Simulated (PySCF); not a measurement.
C6H14SSi: results and run times by method

C6H14SSi (SMILES [SiH3]CC1CCCCS1) has 22 atoms, and is taken here as neutral and with spin multiplicity 1. An NMR calculation at the PBE0/pcSseg-1 level (220 basis functions) needed 83 s in PySCF, on 1 thread of an Arm Neoverse N1.

Neighbour distances include: C–S 1.81 to 1.83 Å, Si–C 1.89 Å, C–C 1.52 to 1.53 Å, Si–H 1.49 to 1.50 Å. NMR calculations, computed with PySCF 2.14.0 (with in-house routines). Settings: pcSseg-1 (220 functions); density fitting. Hardware for each run: 1 thread of an Arm Neoverse N1.

Method  Mean C shielding (ppm)  Mean H shielding (ppm)  HOMO–LUMO gap (eV)  Wall time  Notes
KT2     149.1                   28.96                   4.87                1.8 min
PBE0    152.8                   29.12                   7.19                83 s       continuum solvent, chloroform

No cost ratio is given, since the runs differ in settings.

Each time is the wall time of a single run on a shared host, where other jobs can slow it. Results belong to these settings; their convergence is not shown here.
